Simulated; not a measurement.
# C6H7Cl2 at 3 levels of theory: results, times and hardware

C6H7Cl2 (SMILES C[CH+]C=CC(Cl)=CCl) has 15 atoms, and is taken here with a charge of +1 and with spin multiplicity 1. A run at the CCSD(T)/def2-SVP level (155 basis functions) needed 35 s, on 4 threads of an Arm Neoverse V2. Every run below took under a minute.

Neighbour distances: C–Cl 1.67 to 1.72 Å, C–C 1.38 to 1.47 Å, C–H 1.09 to 1.11 Å. Single points, computed with an electronic-structure code. Hardware for each run: 4 threads of an Arm Neoverse V2.

| Method | Basis | Energy (hartree) | Correlation energy (hartree) | Wall time | Notes |
| --- | --- | --- | --- | --- | --- |
| MP2 | def2-TZVPP (368 functions) | −1151.41251 | −1.32064 | 11 s | 16 frozen orbitals |
| CCSD(T) | def2-SVP (155 functions) | −1150.68212 | −1.16574 | 35 s | 16 frozen orbitals |

No cost ratio is given, since the runs differ in settings.

Another geometry was used too. Neighbour distances: C–Cl 1.66 to 1.72 Å, C–C 1.38 to 1.46 Å, C–H 1.08 to 1.09 Å. Single point, run with an electronic-structure code. Settings: def2-SVP (155 functions); no search from other starts. r²SCAN-D4 took 1.9 s on 4 threads of an Arm Neoverse V2. Result: energy −1152.27395 hartree.

The CCSD(T)/def2-SVP run was launched with `dft run input.yaml --threads 4 --pin off --max-ram 7830MiB --events-out events.jsonl --progress --plain --runs-dir runs`.

Each time is the wall time of a single run on a host shared with other jobs, which makes it rough. The times of the program are those of a development build of December 2026. Unless noted, its times include a search for a lower state from other starts. The results hold for the settings shown, and need not be converged.
